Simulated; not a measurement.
# The cost of calculations on CH3NS

CH3NS has 6 atoms, and is taken here with a charge of +1 and with spin multiplicity 2. A run at the CCSD(T)/def2-TZVPP level (146 basis functions) needed 43 s, on 4 threads of an Arm Neoverse N1. Every run below took under a minute.

Neighbour distances include: C–S 1.75 Å, C–N 1.26 Å, S–H 1.34 Å, N–H 1.02 Å. Single points, run with an electronic-structure code. Settings: unrestricted. Each one ran with 4 threads of an Arm Neoverse N1.

| Method | Basis | Energy (hartree) | Correlation energy (hartree) | Wall time | Notes |
| --- | --- | --- | --- | --- | --- |
| PBE-D4 | def2-TZVPP (146 functions) | −492.24610 | – | 4.8 s |  |
| r²SCAN-D4 | def2-TZVPP (146 functions) | −492.44606 | – | 13 s |  |
| B3LYP-D4 | def2-TZVPP (146 functions) | −492.55108 | – | 6.5 s |  |
| PBE0-D4 | def2-TZVPP (146 functions) | −492.27722 | – | 6.0 s |  |
| ωB97M-V | def2-TZVPP (146 functions) | −492.46188 | – | 20 s |  |
| B2PLYP | def2-TZVPP (146 functions) | −492.31925 | – | 5.0 s | 7 frozen orbitals |
| MP2 | def2-QZVPP (274 functions) | −491.83854 | −0.51443 | 21 s | 7 frozen orbitals |
| CCSD(T) | def2-TZVPP (146 functions) | −491.85813 | −0.54948 | 43 s | 7 frozen orbitals |

No ratio to PBE-D4/def2-TZVPP is drawn for the higher levels, because of different settings or searches for a lower state. ⟨S²⟩ of the unrestricted determinant reaches 0.97, against 0.75 for a pure spin state.

The CCSD(T)/def2-TZVPP run was launched with `dft run in.yaml --threads 4 --pin off --events-out ev --progress --plain --max-ram 10444MiB`.

Each time is the wall time of a single run on a host shared with other jobs, which makes it rough. The program was a development build of December 2026, and later builds may differ in speed. Unless noted, its times include a search for a lower state from other starts. Results belong to these settings; their convergence is not shown here.
